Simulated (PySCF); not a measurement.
# How long does r²SCAN take for AcOCl?

AcOCl has 3 atoms, and is taken here as neutral and with spin multiplicity 1. A run at the r²SCAN level (119 basis functions) needed 6.3 s in PySCF, on 2 threads of an AMD EPYC 9R45 (Zen 5), building on an earlier run. Every run below took under ten seconds.

Neighbour distances: Ac–Cl 2.73 Å, Ac–O 1.95 Å. Single points with forces, run with PySCF 2.14.0. Settings: Ac Stuttgart RSC 1997 with ECP60, O def2-SVP, Cl def2-SVP (119 functions); density fitting; started from an earlier run. Each one ran with 2 threads of an AMD EPYC 9R45 (Zen 5).

| Method | Energy (hartree) | HOMO–LUMO gap (eV) | Dipole (D) | Wall time |
| --- | --- | --- | --- | --- |
| M06-L | −911.05213 | 3.14 | 8.02 | 6.7 s |
| r²SCAN | −911.00224 | 3.03 | 7.90 | 6.3 s |

No ratio is drawn from the two times, because of a start from an earlier run.

The r²SCAN run was launched with `OMP_NUM_THREADS=2 python run.py`.

Times are wall-clock times, each measured once on a shared host, where other jobs can slow it. The results hold for the settings shown, and need not be converged.
